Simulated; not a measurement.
# How long does CCSD(T) take for C2H2ClSi?

C2H2ClSi (SMILES [SiH+]=C=CCl) has 6 atoms, and is taken here with a charge of +1 and with spin multiplicity 1. A run at the CCSD(T)/def2-TZVPP level (174 basis functions) finished in 37 s, on 2 threads of an Arm Neoverse V1. Every run below took under a minute.

Neighbour distances include: C–Cl 1.67 Å, Si–C 1.71 Å, C–C 1.32 Å, Si–H 1.49 Å. Single points, run with an electronic-structure code. Settings: def2-TZVPP (174 functions). Each one ran with 2 threads of an Arm Neoverse V1.

| Method | Energy (hartree) | Correlation energy (hartree) | HOMO–LUMO gap (eV) | Wall time | Notes |
| --- | --- | --- | --- | --- | --- |
| PBE-D4 | −826.30932 | – | – | 2.0 s |  |
| r²SCAN-D4 | −826.62846 | – | – | 4.6 s |  |
| B3LYP-D4 | −826.77680 | – | – | 2.8 s |  |
| PBE0-D4 | −826.36228 | – | 4.19 | 2.9 s |  |
| ωB97M-V | −826.65486 | – | – | 8.5 s |  |
| CCSD(T) | −825.62087 | −0.65408 | – | 37 s | 12 frozen orbitals |

On like hardware and at like settings, r²SCAN-D4 took about 2.2 times as long as PBE-D4, ωB97M-V about 4.2 times and CCSD(T) about 18 times.

The CCSD(T) run was launched with `dft run in.yaml --threads 2 --pin off --events-out ev --progress --plain --max-ram 4352MiB`.

Each time is the wall time of a single run on a shared host, where other jobs can slow it. The program was a development build of December 2026, and later builds may differ in speed. Unless noted, its times include a search for a lower state from other starts. Results belong to these settings; their convergence is not shown here.
